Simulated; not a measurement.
The cost of calculations on Ti2N2

Ti2N2 has 4 atoms, and is taken here as neutral and with spin multiplicity 3, which need not be its ground state. A run at the RPA@PBE/def2-TZVP level (152 basis functions) finished in 5.5 s, on 4 threads of an Arm Neoverse V2, building on an earlier run.

Neighbour distances: Ti–Ti 2.56 Å, Ti–N 1.78 Å. Single points, run with an electronic-structure code. Settings: def2-TZVP (152 functions); unrestricted; no search from other starts; started from an earlier run. Hardware for each run: 4 threads of an Arm Neoverse V2.

Method     Energy (hartree)  Correlation energy (hartree)  Wall time  Notes
PBE-D4     −1807.95868       –                             3.4 s
r²SCAN-D4  −1808.38257       –                             9.5 s
HF         −1805.69322       –                             7.0 s
B3LYP-D4   −1808.51323       –                             5.0 s
PBE0-D4    −1807.94669       –                             5.0 s
ωB97M-V    −1808.30954       –                             56 s
RPA@PBE    −1807.30753       −1.74419                      5.5 s      12 frozen orbitals

No ratio to PBE-D4 is drawn for the higher levels, because of a start from an earlier run. ⟨S²⟩ of the unrestricted determinant reaches 2.19, against 2.00 for a pure spin state.

The RPA@PBE run was launched with:
    dft run in.yaml --threads 4 --pin off --events-out ev --progress --plain --max-ram 3916MiB

Each time is the wall time of a single run on a host shared with other jobs, which makes it rough. The program was a development build of December 2026, and later builds may differ in speed. The results hold for the settings shown, and need not be converged.
